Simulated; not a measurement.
# How long does CCSD(T) take for Si2H2O?

Si2H2O has 5 atoms, and is taken here as neutral and with spin multiplicity 1. A run at the CCSD(T)/def2-TZVPP level (143 basis functions) finished in 9.0 s, on 2 threads of an Arm Neoverse V2.

Neighbour distances: Si–O 1.65 Å, Si–H 1.54 Å. Single points, computed with an electronic-structure code. Settings: def2-TZVPP (143 functions). Hardware for each run: 2 threads of an Arm Neoverse V2.
- PBE-D4: 1.1 s; energy −655.05948 hartree
- r²SCAN-D4: 2.5 s; energy −655.33519 hartree
- B3LYP-D4: 1.5 s; energy −655.48737 hartree
- PBE0-D4: 1.4 s; energy −655.10587 hartree, HOMO–LUMO gap 4.27 eV
- ωB97M-V: 5.0 s; energy −655.37967 hartree
- CCSD(T) (11 frozen orbitals): 9.0 s; energy −654.41324 hartree, correlation energy −0.48574 hartree

At the same numerical settings on the same kind of machine, r²SCAN-D4 took about 2.3 times as long as PBE-D4, ωB97M-V about 4.8 times and CCSD(T) about 8.6 times.

The CCSD(T) run was launched with `dft run in.yaml --threads 2 --pin off --events-out ev --progress --plain --max-ram 4352MiB`.

Each time is the wall time of a single run on a shared host, where other jobs can slow it. The times of the program are those of a development build of December 2026. Unless noted, its times include a search for a lower state from other starts. The results hold for the settings shown, and need not be converged.
